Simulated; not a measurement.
# How long does CCSD(T) take for CH5FO2Si2?

CH5FO2Si2 has 11 atoms, and is taken here as neutral and with spin multiplicity 1. A run at the CCSD(T)/def2-TZVPP level (278 basis functions) finished in 2.6 min, on 4 threads of an Intel Xeon Platinum 8488C (Sapphire Rapids).

Neighbour distances include: Si–F 1.65 Å, Si–O 1.64 to 1.65 Å, C–O 1.21 Å, Si–H 1.48 to 1.49 Å. No bond of normal length joins CH2O and Si2H3OF, which come within 2.28 Å. Single points, run with an electronic-structure code. Hardware for each run: 4 threads of an Intel Xeon Platinum 8488C (Sapphire Rapids).

| Method | Basis | Energy (hartree) | Correlation energy (hartree) | HOMO–LUMO gap (eV) | Dipole (D) | Wall time | Notes |
| --- | --- | --- | --- | --- | --- | --- | --- |
| LDA | def2-TZVPP (278 functions) | −866.22533 | – | 1.87 | – | 1.1 s |  |
| revPBE-D4 | def2-TZVPP (278 functions) | −870.43678 | – | 2.06 | – | 1.8 s |  |
| B97M-V | def2-TZVPP (278 functions) | −870.40441 | – | 2.66 | – | 6.0 s |  |
| r²SCAN-D4 | def2-TZVPP (278 functions) | −870.44098 | – | 2.40 | 3.81 | 3.2 s | also forces |
| HSE06-D4 | def2-TZVPP (278 functions) | −870.05899 | – | 3.53 | – | 2.8 s |  |
| PBE0-D4 | def2-TZVPP (278 functions) | −870.08566 | – | 4.32 | – | 2.7 s |  |
| r²SCANh-D4 | def2-TZVPP (278 functions) | −870.41997 | – | 3.26 | – | 3.6 s |  |
| B2PLYP | def2-TZVPP (278 functions) | −870.21639 | – | – | – | 5.0 s | 14 frozen orbitals |
| MP2 | def2-QZVPP (518 functions) | −869.29814 | −1.19534 | – | – | 21 s | 14 frozen orbitals |
| RPA@PBE | def2-TZVPP (278 functions) | −869.76439 | −1.78104 | – | – | 4.6 s | 14 frozen orbitals |
| CCSD(T) | def2-TZVPP (278 functions) | −869.25546 | −1.18536 | – | – | 2.6 min | 14 frozen orbitals |

On like hardware and at like settings, B2PLYP/def2-TZVPP took about 4.4 times as long as LDA/def2-TZVPP, RPA@PBE/def2-TZVPP about 4.0 times and CCSD(T)/def2-TZVPP about 140 times. No ratio to LDA/def2-TZVPP is drawn for r²SCAN-D4/def2-TZVPP or MP2/def2-QZVPP, since the runs differ in settings.

The CCSD(T)/def2-TZVPP run was launched with `dft run in.yaml --threads 4 --pin off --events-out ev --progress --plain --max-ram 10444MiB`.

Times are wall-clock times, each measured once on a host shared with other jobs, which makes it rough. The times of the program are those of a development build of December 2026. Unless noted, its times include a search for a lower state from other starts. Results belong to these settings; their convergence is not shown here.
